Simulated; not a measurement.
# How long does HSE06 take for VAl15N16?

The system is a supercell of composition VAl15N16 with a charge of +2 per cell. A run at the HSE06 level (32 atoms, 1×1×1 shifted k mesh) needed 32 s, on one NVIDIA H100 GPU and 2 threads of an AMD EPYC 7R13 (Zen 3), building on an earlier run.

Cell: 32 atoms, edges of 6.260, 6.260 and 10.036 Å, angles of 90°, 90° and 120°, 10.65 Å³ per atom. Single points with forces, computed with an electronic-structure code. Settings: a 1×1×1 shifted k mesh; no spin polarisation. Each one ran with one NVIDIA H100 GPU and 2 threads of an AMD EPYC 7R13 (Zen 3).

| Method | Basis | Gap (eV) | Largest force (eV/Å) | Wall time | Notes |
| --- | --- | --- | --- | --- | --- |
| PBE | PAW (an earlier set), 550 eV | 2.11 | 0.015 | 11 s |  |
| r²SCAN | PAW (an earlier set), 500 eV | 2.38 | 0.111 | 12 s |  |
| HSE06 | PAW (an earlier set), 420 eV | 3.43 | 0.553 | 32 s | started from an earlier run; also populations and analysis of states |

No ratio to PBE is drawn for r²SCAN or HSE06, since the runs differ in settings.

Each time is the wall time of a single run on a shared host, where other jobs can slow it. Other jobs may have used the GPU too. The program was a development build of December 2026, and later builds may differ in speed. Gaps lie between the cell's highest filled and lowest empty level on the k mesh. The 1×1×1 mesh is coarse, and a denser one would cost more. Results belong to these settings; their convergence is not shown here.
